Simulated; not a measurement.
# The cost of calculations on RuNH3

RuNH3 has 5 atoms, and is taken here with a charge of +1 and with spin multiplicity 4, which need not be its ground state. A run at the CCSDT(Q)/def2-SVP level (60 basis functions) finished in 31 s, on one NVIDIA H100 GPU and 2 threads of an AMD EPYC 7R13 (Zen 3).

Neighbour distances: Ru–N 2.12 Å, N–H 1.02 Å. Single points, computed with an electronic-structure code. Settings: def2-SVP (60 functions); unrestricted; core potential.

| Method | Energy (hartree) | Correlation energy (hartree) | Wall time | Hardware | Notes |
| --- | --- | --- | --- | --- | --- |
| PBE | −151.04331 | – | 16 s | 1 thread, AMD EPYC 7R13 (Zen 3) |  |
| r²SCAN | −151.10236 | – | 48 s | 1 thread, AMD EPYC 7R13 (Zen 3) | also forces |
| HF | −150.07487 | – | 4.7 s | 1 thread, AMD EPYC 7R13 (Zen 3) |  |
| B3LYP | −151.13685 | – | 7.5 s | 1 thread, AMD EPYC 7R13 (Zen 3) |  |
| PBE0 | −151.02888 | – | 8.0 s | 1 thread, AMD EPYC 7R13 (Zen 3) | also forces |
| r²SCANh | −151.08486 | – | 13 s | 1 thread, AMD EPYC 7R13 (Zen 3) |  |
| B2PLYP | −150.84110 | – | 15 s | 1 thread, AMD EPYC 7R13 (Zen 3) | 5 frozen orbitals |
| RPA@PBE | −150.55206 | −0.50684 | 20 s | 1 thread, AMD EPYC 7R13 (Zen 3) | 5 frozen orbitals |
| CCSD(T) | −150.40583 | −0.33096 | 2.5 min | 1 thread, AMD EPYC 7R13 (Zen 3) | 5 frozen orbitals; also forces |
| CCSDT(Q) | −150.40691 | −0.33203 | 31 s | 1 × NVIDIA H100 + 2 threads, AMD EPYC 7R13 (Zen 3) | 5 frozen orbitals |

No ratio to PBE is drawn for the higher levels, because of different hardware or settings or searches for a lower state. CCSDT(Q) lies 1.08 millihartree below CCSD(T).

The CCSDT(Q) run was launched with `dft run in.yaml --threads 2 --pin off --events-out ev --progress --plain --max-ram 24576MiB --backend cuda --devices 0, --max-vram 18GiB`.

Times are wall-clock times, each measured once on a host shared with other jobs, which makes it rough. Other jobs may have used the GPU too. The program was a development build of December 2026, and later builds may differ in speed. Unless noted, its times include a search for a lower state from other starts. Results belong to these settings; their convergence is not shown here.
